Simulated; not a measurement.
# What HF and r²SCAN cost for CH6FKSi2

CH6FKSi2 (SMILES C[SiH]([K])[SiH2]F) has 11 atoms, and is taken here as neutral and with spin multiplicity 1. A run at the r²SCAN-D4/def2-SVP level (118 basis functions) needed 3.6 s, on 2 threads of an Arm Neoverse V1.

Neighbour distances include: K–Si 3.14 Å, Si–Si 2.29 Å, Si–F 1.63 Å, Si–C 1.92 Å. Single points, run with an electronic-structure code. Hardware for each run: 2 threads of an Arm Neoverse V1.
- r²SCAN-D4 (def2-SVP, 118 functions; no search from other starts): 3.6 s; energy −1319.99255 hartree
- HF (STO-3G, 47 functions): 0.24 s; energy −1303.25979 hartree

No cost ratio is given, since the runs differ in settings.

The r²SCAN-D4/def2-SVP run was launched with `dft run input.yaml --threads 2 --pin off --max-ram 4350MiB --events-out events.jsonl --progress --plain --runs-dir runs`.

Each time is the wall time of a single run on a host shared with other jobs, which makes it rough. The times of the program are those of a development build of December 2026. Unless noted, its times include a search for a lower state from other starts. The results hold for the settings shown, and need not be converged.
